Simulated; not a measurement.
# CH8O3Si3 at 2 levels of theory: results, times and hardware

CH8O3Si3 has 15 atoms, and is taken here as neutral and with spin multiplicity 1. A run at the r²SCAN-D4/def2-SVP level (150 basis functions) finished in 2.3 s, on 4 threads of an Arm Neoverse V1. Every run below took under ten seconds.

Neighbour distances include: Si–Si 2.77 Å, Si–O 1.60 to 1.64 Å, Si–C 1.92 Å, C–O 1.42 Å. Single points, computed with an electronic-structure code. Each one ran with 4 threads of an Arm Neoverse V1.

| Method | Basis | Energy (hartree) | Wall time | Notes |
| --- | --- | --- | --- | --- |
| r²SCAN-D4 | def2-SVP (150 functions) | −1136.55775 | 2.3 s | no search from other starts |
| HF | STO-3G (55 functions) | −1120.54141 | 0.24 s |  |

No ratio is drawn from the two times, since the runs differ in settings.

The r²SCAN-D4/def2-SVP run was launched with `dft run input.yaml --threads 4 --pin off --max-ram 7830MiB --events-out events.jsonl --progress --plain --runs-dir runs`.

Each time is the wall time of a single run on a shared host, where other jobs can slow it. The program was a development build of December 2026, and later builds may differ in speed. Unless noted, its times include a search for a lower state from other starts. Results belong to these settings; their convergence is not shown here.
